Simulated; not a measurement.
# What PBE and CCSD(T) cost for NaBr2

NaBr2 has 3 atoms, and is taken here as neutral and with spin multiplicity 2. A run at the CCSD(T)/def2-TZVPP level (128 basis functions) needed 30 s, on 4 threads of an Arm Neoverse V1, building on an earlier run.

Neighbour distances: Br–Br 2.93 Å, Na–Br 2.66 Å. Single points, run with an electronic-structure code. Settings: unrestricted. Each one ran with 4 threads of an Arm Neoverse V1.

| Method | Basis | Energy (hartree) | Correlation energy (hartree) | Wall time | Notes |
| --- | --- | --- | --- | --- | --- |
| BLYP-D4 | def2-TZVP (128 functions) | −5310.74127 | – | 2.5 s | no search from other starts; started from an earlier run |
| PBE-D4 | def2-TZVP (128 functions) | −5309.79408 | – | 2.2 s | no search from other starts; started from an earlier run |
| r²SCAN-D4 | def2-TZVP (128 functions) | −5310.62433 | – | 5.5 s | no search from other starts; started from an earlier run |
| HF | STO-3G (45 functions) | −5249.25628 | – | 0.25 s | no search from other starts |
| PBE0-D4 | def2-TZVP (128 functions) | −5309.98459 | – | 4.4 s | started from an earlier run |
| ωB97M-V | def2-TZVP (128 functions) | −5310.37448 | – | 13 s | no search from other starts; started from an earlier run |
| ωB97X-V | def2-TZVP (128 functions) | −5310.16885 | – | 10 s | no search from other starts; started from an earlier run |
| B2PLYP | def2-TZVP (128 functions) | −5309.84311 | – | 12 s | 19 frozen orbitals; no search from other starts; started from an earlier run; also forces |
| MP2 | def2-TZVP (128 functions) | −5307.48084 | −0.71477 | 2.6 s | 19 frozen orbitals; no search from other starts; started from an earlier run |
| RPA@PBE | def2-TZVP (128 functions) | −5307.80125 | −1.07032 | 3.1 s | 19 frozen orbitals; no search from other starts; started from an earlier run |
| CCSD(T) | def2-TZVPP (128 functions) | −5307.51926 | −0.75320 | 30 s | 19 frozen orbitals; no search from other starts; started from an earlier run |

No ratio to PBE-D4/def2-TZVP is drawn for the higher levels, because of different settings or a start from an earlier run.

The CCSD(T)/def2-TZVPP run was launched with `dft run in.yaml --threads 4 --pin off --events-out ev --progress --plain --max-ram 3916MiB`.

Times are wall-clock times, each measured once on a shared host, where other jobs can slow it. The times of the program are those of a development build of December 2026. Unless noted, its times include a search for a lower state from other starts. Results belong to these settings; their convergence is not shown here.
